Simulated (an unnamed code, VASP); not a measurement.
# What r²SCAN cost for PtH2

The system is a crystal of composition PtH2. A relaxation of cell and atoms at the r²SCAN level (3 atoms, 8×8×8 k mesh) finished in 3.8 s in the unnamed code, on 2 threads of an Intel Xeon 6975P-C (Granite Rapids).

Starting cell: 3 atoms, space group Fm-3m, edges of 2.786 Å, angles of 60°, 5.10 Å³ per atom. Relaxation of cell and atoms, computed with the unnamed code. Settings: plane waves to 500 eV with PAW; an 8×8×8 k mesh; no spin polarisation. r²SCAN took 3.8 s on 2 threads of an Intel Xeon 6975P-C (Granite Rapids). Result: relaxed volume 7.69 Å³/atom, no gap.

Another cell: 3 atoms, space group Fm-3m, edges of 3.218 Å, angles of 60°, 7.85 Å³ per atom. Single point, run with VASP 6.6.1. Settings: plane waves to 500 eV with PAW (H, Pt); an 11×11×11 k mesh; no spin polarisation; PBE. Result: no gap, pressure −0.3 GPa.

The r²SCAN run was launched with `dft run input.yaml --threads 2 --pin off --max-ram 5120MiB --backend cpu --events-out ev --progress --plain --runs-dir out`.

Times are wall-clock times, each measured once on a shared host, where other jobs can slow it. The unnamed code was a development build of December 2026, and later builds may differ in speed. Results belong to these settings; their convergence is not shown here.
